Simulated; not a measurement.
# C2H9AlOS at 2 levels of theory: results, times and hardware

C2H9AlOS (SMILES C[O][AlH-]([CH3])[SH2+]) has 14 atoms, and is taken here as neutral and with spin multiplicity 1. A run at the r²SCAN-D4/def2-SVP level (123 basis functions) finished in 2.8 s, on 2 threads of an Arm Neoverse V1. Every run below took under ten seconds.

Neighbour distances include: Al–S 2.59 Å, Al–O 1.66 Å, Al–C 2.00 Å, C–O 1.39 Å. Single points, computed with an electronic-structure code. Each run used 2 threads of an Arm Neoverse V1.

| Method | Basis | Energy (hartree) | HOMO–LUMO gap (eV) | Wall time | Notes |
| --- | --- | --- | --- | --- | --- |
| r²SCAN-D4 | def2-SVP (123 functions) | −797.04899 | 5.33 | 2.8 s | no search from other starts |
| HF | STO-3G (42 functions) | −786.10213 | – | 0.20 s |  |

No cost ratio is given, since the runs differ in settings.

The r²SCAN-D4/def2-SVP run was launched with `dft run input.yaml --threads 2 --pin off --max-ram 5220MiB --events-out events.jsonl --progress --plain --runs-dir runs`.

Each time is the wall time of a single run on a shared host, where other jobs can slow it. The times of the program are those of a development build of December 2026. Unless noted, its times include a search for a lower state from other starts. The results hold for the settings shown, and need not be converged.
